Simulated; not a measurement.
Timings for Mg32ZnS32: PBEsol and HSE06

The system is a supercell of composition Mg32ZnS32 with a charge of +1 per cell. A run at the HSE06 level (65 atoms, 1×1×1 shifted k mesh) needed 47 s, on one NVIDIA GB300 GPU and 8 threads of an Arm Neoverse V2. Every run below took under a minute.

Cell: 65 atoms, edges of 10.364 Å, angles of 90°, 17.13 Å³ per atom. Single point with forces, populations and analysis of states, computed with an electronic-structure code. Settings: plane waves to 420 eV with PAW; a 1×1×1 shifted k mesh; spin-polarised; symmetry off. HSE06 took 47 s on one NVIDIA GB300 GPU and 8 threads of an Arm Neoverse V2. Result: largest force 0.256 eV/Å.

At one k point in this cell, the results of HSE06 may be off.

Starting cell: 65 atoms, edges of 10.364 Å, angles of 90°, 17.13 Å³ per atom. Its atoms' positions may differ from those above. Relaxation of the atoms, run with an electronic-structure code. Further output: populations. Settings: plane waves to 420 eV with PAW; a 1×1×1 shifted k mesh; spin-polarised; symmetry off. PBEsol took 10 s on one NVIDIA GB300 GPU and 8 threads of an Arm Neoverse V2. Result: gap 0.36 eV, net moment 1.00 μB.

The HSE06 run was launched with:
    dft run in.yaml --threads 8 --pin off --max-ram 118750MiB --runs-dir r --events-out ev --progress --plain --backend cuda --devices 0,

Each time is the wall time of a single run on a shared host, where other jobs can slow it. Other jobs may have used the GPU too. The times of the program are those of a development build of December 2026. With spin, its times can include a search for a lower state. Gaps lie between the cell's highest filled and lowest empty level on the k mesh. The results hold for the settings shown, and need not be converged.
